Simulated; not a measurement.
# How long does CCSD(T) take for C6H14S?

C6H14S (SMILES CCCCCCS) has 21 atoms, and is taken here as neutral and with spin multiplicity 1. A run at the CCSD(T)/def2-TZVPP level (424 basis functions) finished in 28 s, on one NVIDIA H100 GPU and 2 threads of an AMD EPYC 7R13 (Zen 3).

Neighbour distances: C–S 1.81 Å, C–C 1.52 Å, S–H 1.34 Å, C–H 1.09 to 1.10 Å. Single points, computed with an electronic-structure code. Hardware for each run: one NVIDIA H100 GPU and 2 threads of an AMD EPYC 7R13 (Zen 3).

| Method | Basis | Energy (hartree) | Correlation energy (hartree) | HOMO–LUMO gap (eV) | Dipole (D) | Wall time | Notes |
| --- | --- | --- | --- | --- | --- | --- | --- |
| BLYP-D4 | def2-TZVPP (424 functions) | −635.24357 | – | 5.05 | – | 11 s |  |
| revPBE-D4 | def2-TZVPP (424 functions) | −635.26722 | – | 5.18 | – | 10 s |  |
| B97M-V | def2-TZVPP (424 functions) | −635.27387 | – | 5.70 | – | 12 s |  |
| r²SCAN-D4 | def2-TZVPP (424 functions) | −635.18976 | – | 5.79 | 1.65 | 12 s | also forces |
| BHLYP-D4 | def2-TZVPP (424 functions) | −635.22589 | – | 9.24 | – | 11 s |  |
| HSE06-D4 | def2-TZVPP (424 functions) | −634.92205 | – | 6.54 | – | 12 s |  |
| PBE0-D4 | def2-TZVPP (424 functions) | −634.94603 | – | 7.32 | – | 13 s |  |
| PBE-QIDH | def2-TZVPP (424 functions) | −634.81894 | – | – | – | 15 s | 11 frozen orbitals |
| MP2 | def2-QZVPP (832 functions) | −634.33357 | −1.31750 | – | – | 13 s | 11 frozen orbitals |
| RPA@PBE | def2-TZVPP (424 functions) | −635.01816 | −2.09362 | – | – | 11 s | 11 frozen orbitals |
| CCSD(T) | def2-TZVPP (424 functions) | −634.36739 | −1.37378 | – | – | 28 s | 11 frozen orbitals |

No ratio to BLYP-D4/def2-TZVPP is drawn for the higher levels, because of different settings or a GPU on a shared host. A busy host probably lengthened several of these runs.

The CCSD(T)/def2-TZVPP run was launched with `dft run in.yaml --threads 2 --pin off --events-out ev --progress --plain --max-ram 32768MiB --backend cuda --devices 0, --max-vram 18GiB`.

Times are wall-clock times, each measured once on a host shared with other jobs, which makes it rough. Other jobs may have used the GPU too. The program was a development build of December 2026, and later builds may differ in speed. Unless noted, its times include a search for a lower state from other starts. The results hold for the settings shown, and need not be converged.
